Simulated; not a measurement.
What MP2 and CCSD(T) cost for CHLiNaSe

CHLiNaSe has 5 atoms, and is taken here with a charge of −1 and with spin multiplicity 3, which need not be its ground state. A run at the CCSD(T)/def2-SVPD level (99 basis functions) took 1.8 min, on 1 thread of an Arm Neoverse V1.

Neighbour distances include: C–Se 1.81 Å, Li–Se 2.50 Å, Na–C 2.41 Å, Na–Li 2.68 Å. Single points, run with an electronic-structure code. Settings: unrestricted. Hardware for each run: 1 thread of an Arm Neoverse V1.

Method   Basis                        Energy (hartree)  Correlation energy (hartree)  Wall time  Notes
MP2      def2-TZVPPD (168 functions)  −2608.18957       −0.62545                      63 s       11 frozen orbitals
CCSD(T)  def2-SVPD (99 functions)     −2607.58438       −0.42565                      1.8 min    11 frozen orbitals

No cost ratio is given, since the runs differ in settings. ⟨S²⟩ of the unrestricted determinant reaches 2.15, against 2.00 for a pure spin state. The T1 diagnostic reaches 0.067, so coupled cluster is less dependable here than usual.

The CCSD(T)/def2-SVPD run was launched with:
    dft run input.yaml --threads 1 --pin off --max-ram 2610MiB --events-out events.jsonl --progress --plain --runs-dir runs

Each time is the wall time of a single run on a shared host, where other jobs can slow it. The program was a development build of December 2026, and later builds may differ in speed. Unless noted, its times include a search for a lower state from other starts. Results belong to these settings; their convergence is not shown here.
